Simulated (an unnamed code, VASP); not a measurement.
The cost of calculations on BaMgF4

The system is a crystal of composition BaMgF4. A relaxation of cell and atoms at the r²SCAN+rVV10 level (12 atoms, 6×6×4 k mesh) needed 2.6 min in the unnamed code, on 4 threads of an Arm Neoverse V1.

Starting cell: 12 atoms, space group Cmcm, edges of 7.475, 7.475 and 5.719 Å, angles of 90°, 90° and 147.8°, 14.18 Å³ per atom. Relaxation of cell and atoms, run with the unnamed code. Further output: fields on a grid. Settings: plane waves to 500 eV with PAW; a 6×6×4 k mesh; no spin polarisation. r²SCAN+rVV10 took 2.6 min on 4 threads of an Arm Neoverse V1. Result: relaxed volume 13.91 Å³/atom, gap 8.20 eV.

The cell is the same as at the start above. Single point with forces and stress, computed with VASP 6.6.1. Settings: plane waves to 600 eV with PAW (Ba_sv, F, Mg); a 6×6×4 k mesh; no spin polarisation; PBEsol. Result: gap 7.02 eV, pressure 0.4 GPa, largest force 0.121 eV/Å.

The r²SCAN+rVV10 run was launched with:
    dft run input.yaml --threads 4 --pin off --max-ram 4608MiB --backend cpu --events-out ev --progress --plain --runs-dir out

Times are wall-clock times, each measured once on a shared host, where other jobs can slow it. The unnamed code was a development build of December 2026, and later builds may differ in speed. Gaps are read on the k mesh, which can miss the band edges. Results belong to these settings; their convergence is not shown here.
